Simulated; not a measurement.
SnSiH4F: results and run times by method

SnSiH4F (SMILES [F][SnH+][SiH3]) has 7 atoms, and is taken here with a charge of +1 and with spin multiplicity 1. A run at the CCSD(T)/def2-TZVPP level (179 basis functions) took 65 s, on 2 threads of an Arm Neoverse V1. Every run below took under five minutes.

Neighbour distances: Sn–Si 2.62 Å, Sn–F 1.88 Å, Sn–H 1.70 Å, Si–H 1.47 to 1.48 Å. Single points, run with an electronic-structure code. Settings: def2-TZVPP (179 functions); core potential. Each one ran with 2 threads of an Arm Neoverse V1.

Method     Energy (hartree)  Correlation energy (hartree)  HOMO–LUMO gap (eV)  Wall time  Notes
PBE-D4     −605.57242        –                             –                   2.1 s
r²SCAN-D4  −605.83072        –                             –                   4.0 s
B3LYP-D4   −605.92639        –                             –                   2.8 s
PBE0-D4    −605.60726        –                             5.65                3.0 s
ωB97M-V    −605.71280        –                             –                   9.5 s
CCSD(T)    −604.57545        −0.71806                      –                   65 s       10 frozen orbitals

On like hardware and at like settings, r²SCAN-D4 took about 1.9 times as long as PBE-D4, ωB97M-V about 4.6 times and CCSD(T) about 32 times.

The CCSD(T) run was launched with:
    dft run in.yaml --threads 2 --pin off --events-out ev --progress --plain --max-ram 4352MiB

Each time is the wall time of a single run on a host shared with other jobs, which makes it rough. The times of the program are those of a development build of December 2026. Unless noted, its times include a search for a lower state from other starts. Results belong to these settings; their convergence is not shown here.
